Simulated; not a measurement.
# Timings for C5H6FN3: HF and r²SCAN

C5H6FN3 (SMILES CC=Nc1n[nH]cc1F) has 15 atoms, and is taken here as neutral and with spin multiplicity 1. A run at the r²SCAN-D4/def2-SVP level (156 basis functions) took 2.6 s, on 4 threads of an Arm Neoverse V1. Every run below took under ten seconds.

Neighbour distances include: C–F 1.34 Å, N–N 1.33 Å, C–N 1.26 to 1.37 Å, C–C 1.37 to 1.49 Å. Single points, computed with an electronic-structure code. Hardware for each run: 4 threads of an Arm Neoverse V1.

| Method | Basis | Energy (hartree) | Wall time | Notes |
| --- | --- | --- | --- | --- |
| r²SCAN-D4 | def2-SVP (156 functions) | −457.60325 | 2.6 s | no search from other starts |
| HF | STO-3G (51 functions) | −449.69519 | 0.24 s |  |

No cost ratio is given, since the runs differ in settings.

The r²SCAN-D4/def2-SVP run was launched with `dft run input.yaml --threads 4 --pin off --max-ram 7830MiB --events-out events.jsonl --progress --plain --runs-dir runs`.

Times are wall-clock times, each measured once on a host shared with other jobs, which makes it rough. The times of the program are those of a development build of December 2026. Unless noted, its times include a search for a lower state from other starts. Results belong to these settings; their convergence is not shown here.
